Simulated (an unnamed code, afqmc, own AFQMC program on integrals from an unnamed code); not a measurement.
The cost of calculations on C2H8FNO2Ti

C2H8FNO2Ti has 15 atoms, and is taken here as neutral and with spin multiplicity 1. A run at the CCSD(T)/def2-QZVPP level (675 basis functions) took 6.1 min in the unnamed code, on one NVIDIA H100 GPU and 2 threads of an AMD EPYC 7R13 (Zen 3).

Neighbour distances include: Ti–F 1.77 Å, Ti–O 1.77 to 1.78 Å, Ti–N 1.86 Å, C–O 1.38 Å. Single points, run with the unnamed code. Hardware for each run: one NVIDIA H100 GPU and 2 threads of an AMD EPYC 7R13 (Zen 3).

Method   Basis                       Energy (hartree)  Correlation energy (hartree)  Wall time  Notes
PBE      def2-TZVP (279 functions)   −1235.27319       –                             3.4 s      unrestricted
r²SCAN   def2-TZVP (279 functions)   −1235.69705       –                             4.2 s      unrestricted
HF       def2-SVP (155 functions)    −1232.17668       –                             2.7 s      unrestricted
B3LYP    def2-TZVP (279 functions)   −1235.93513       –                             3.6 s      unrestricted
PBE0     def2-TZVP (279 functions)   −1235.28245       –                             5.5 s      unrestricted
ωB97M-V  def2-TZVP (279 functions)   −1235.69959       –                             9.0 s      unrestricted
B2PLYP   def2-TZVP (279 functions)   −1235.38340       –                             7.0 s      15 frozen orbitals; unrestricted
CCSD(T)  def2-TZVPP (362 functions)  −1234.31357       −1.54724                      13 s       15 frozen orbitals
CCSD(T)  def2-QZVPP (675 functions)  −1234.44472       −1.64520                      6.1 min    15 frozen orbitals

No ratio to PBE/def2-TZVP is drawn for the higher levels, because of different settings or searches for a lower state.

The geometry is the same as above. Single point, computed with afqmc (an in-house AFQMC program). Settings: def2-SVP (155 functions); 44 correlated electrons; integrals made beforehand. AFQMC/CISD (phaseless, with the CISD trial state; statistical error 0.86 millihartree) result: energy −1233.42472 hartree.

The CCSD(T)/def2-QZVPP run was launched with:
    dft run in.yaml --threads 2 --pin off --events-out ev --progress --plain --max-ram 34560MiB --backend cuda --devices 0, --max-vram 37GiB

Each time is the wall time of a single run on a host shared with other jobs, which makes it rough. Other jobs may have used the GPU too. The times of the unnamed code are those of a development build of December 2026. Unless noted, its times include a search for a lower state from other starts. Results belong to these settings; their convergence is not shown here.
